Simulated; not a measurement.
# Timings for SiPH2F: HF and r²SCAN

SiPH2F (SMILES F[PH]#[SiH]) has 5 atoms, and is taken here as neutral and with spin multiplicity 1. A run at the r²SCAN-D4/def2-SVP level (60 basis functions) needed 3.3 s, on 1 thread of an AMD EPYC (Zen 3).

Neighbour distances: Si–P 2.25 Å, P–F 1.65 Å, P–H 1.41 Å, Si–H 1.50 Å. Single points, computed with an electronic-structure code. Hardware for each run: 1 thread of an AMD EPYC (Zen 3).
- r²SCAN-D4 (def2-SVP, 60 functions; no search from other starts): 3.3 s; energy −731.45530 hartree
- HF (STO-3G, 25 functions): 0.58 s; energy −721.63190 hartree

No cost ratio is given, since the runs differ in settings.

The r²SCAN-D4/def2-SVP run was launched with `dft run input.yaml --threads 1 --pin off --max-ram 2610MiB --events-out events.jsonl --progress --plain --runs-dir runs`.

Each time is the wall time of a single run on a shared host, where other jobs can slow it. The program was a development build of December 2026, and later builds may differ in speed. Unless noted, its times include a search for a lower state from other starts. The results hold for the settings shown, and need not be converged.
